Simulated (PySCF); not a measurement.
What PBE and CCSD(T) cost for Al2H6O3

Al2H6O3 has 11 atoms, and is taken here as neutral and with spin multiplicity 1. A run at the CCSD(T)/def2-TZVP level (203 basis functions) finished in 12 min in PySCF, on 2 threads of an Intel Xeon Platinum 8375C (Ice Lake).

Neighbour distances: Al–O 1.68 to 1.85 Å, Al–H 1.58 to 1.78 Å, O–H 0.95 to 1.20 Å. The geometry comes from a search for a transition state. Single points, computed with PySCF 2.14.0. Settings: density fitting. Each run used 2 threads of an Intel Xeon Platinum 8375C (Ice Lake).

Method     Basis                       Energy (hartree)  Correlation energy (hartree)  HOMO–LUMO gap (eV)  Dipole (D)  Wall time  Notes
PBE-D4     def2-TZVPP (261 functions)  −713.89831        –                             4.83                0.81        34 s
SVWN5      def2-TZVPP (261 functions)  −710.68029        –                             4.63                0.75        23 s
r²SCAN-D4  def2-TZVPP (261 functions)  −714.25793        –                             5.59                0.81        44 s
B3LYP-D4   def2-TZVPP (261 functions)  −714.48289        –                             6.49                0.75        27 s
PBE0-D4    def2-TZVPP (261 functions)  −713.94352        –                             6.96                0.76        24 s
ωB97M-V    def2-TZVPP (261 functions)  −714.30673        –                             10.74               0.77        2.3 min
PBE-QIDH   def2-TZVPP (261 functions)  −713.73862        –                             –                   –           25 s       13 frozen orbitals
MP2        def2-TZVPP (261 functions)  −713.10691        −0.91764                      –                   –           5.7 s      13 frozen orbitals
CCSD(T)    def2-TZVP (203 functions)   −713.14040        −0.95640                      –                   –           12 min     13 frozen orbitals

At the same numerical settings on the same kind of machine, ωB97M-V/def2-TZVPP took about 4.1 times as long as PBE-D4/def2-TZVPP, PBE-QIDH/def2-TZVPP about 0.73 times and MP2/def2-TZVPP about 0.17 times. A ratio under one can come from fewer iterations or a quieter host. No ratio to PBE-D4/def2-TZVPP is drawn for CCSD(T)/def2-TZVP, since the runs differ in settings.

The CCSD(T)/def2-TZVP run was launched with:
    python input.py

Times are wall-clock times, each measured once on a host shared with other jobs, which makes it rough. The results hold for the settings shown, and need not be converged.
